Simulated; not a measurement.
What PBE and RPA@PBE cost for K2Na6

K2Na6 has 8 atoms, and is taken here with a charge of +1 and with spin multiplicity 2. A run at the RPA@PBE/def2-TZVP level (258 basis functions) finished in 29 s, on 4 threads of an Arm Neoverse V1, building on an earlier run. Every run below took under five minutes.

Neighbour distances: K–Na 3.86 to 4.39 Å, Na–Na 3.54 to 3.61 Å. Single points, run with an electronic-structure code. Settings: unrestricted; no search from other starts. Each one ran with 4 threads of an Arm Neoverse V1.

Method    Basis                      Energy (hartree)  Correlation energy (hartree)  Wall time  Notes
PBE       def2-TZVP (258 functions)  −2172.39323       –                             15 s       started from an earlier run; also forces
r²SCAN    def2-TZVP (258 functions)  −2173.24632       –                             1.7 min    started from an earlier run
HF        STO-3G (80 functions)      −2144.66043       –                             1.4 s
HSE06     def2-TZVP (258 functions)  −2172.52433       –                             30 s       started from an earlier run
LC-ωPBE   def2-TZVP (258 functions)  −2172.79493       –                             58 s       started from an earlier run
PBE0      def2-TZVP (258 functions)  −2172.56960       –                             31 s       started from an earlier run
PBE-QIDH  def2-TZVP (258 functions)  −2172.13974       –                             99 s       16 frozen orbitals; started from an earlier run
MP2       def2-TZVP (258 functions)  −2170.71542       −1.36513                      45 s       16 frozen orbitals; started from an earlier run
RPA@PBE   def2-TZVP (258 functions)  −2171.45103       −2.14896                      29 s       16 frozen orbitals; started from an earlier run

No ratio to PBE/def2-TZVP is drawn for the higher levels, since the runs differ in settings. ⟨S²⟩ of the unrestricted determinant reaches 1.92, against 0.75 for a pure spin state.

The RPA@PBE/def2-TZVP run was launched with:
    dft run in.yaml --threads 4 --pin off --events-out ev --progress --plain --max-ram 8704MiB

Each time is the wall time of a single run on a host shared with other jobs, which makes it rough. The times of the program are those of a development build of December 2026. Results belong to these settings; their convergence is not shown here.
